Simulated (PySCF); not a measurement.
# The cost of calculations on C7H12

C7H12 (SMILES CCC12CCC1C2) has 19 atoms, and is taken here as neutral and with spin multiplicity 1. An NMR calculation at the PBE0/pcSseg-1 level (179 basis functions) took 20 s in PySCF, on 1 thread of an AMD EPYC 7B13 (Zen 3).

Neighbour distances: C–C 1.50 to 1.54 Å, C–H 1.08 to 1.09 Å. NMR calculations, computed with PySCF 2.14.0 (with in-house routines). Settings: density fitting. Hardware for each run: 1 thread of an AMD EPYC 7B13 (Zen 3).

| Method | Basis | Mean C shielding (ppm) | Mean H shielding (ppm) | HOMO–LUMO gap (eV) | Wall time | Notes |
| --- | --- | --- | --- | --- | --- | --- |
| PBE0 | pcSseg-1 (179 functions) | 162.6 | 30.49 | 8.69 | 20 s |  |
| X3LYP | MINI (47 functions) | 199.0 | 29.36 | 11.64 | 5.9 s | continuum solvent, chloroform; also field gradients |

No ratio is drawn from the two times, since the runs differ in settings.

Times are wall-clock times, each measured once on a shared host, where other jobs can slow it. Results belong to these settings; their convergence is not shown here.
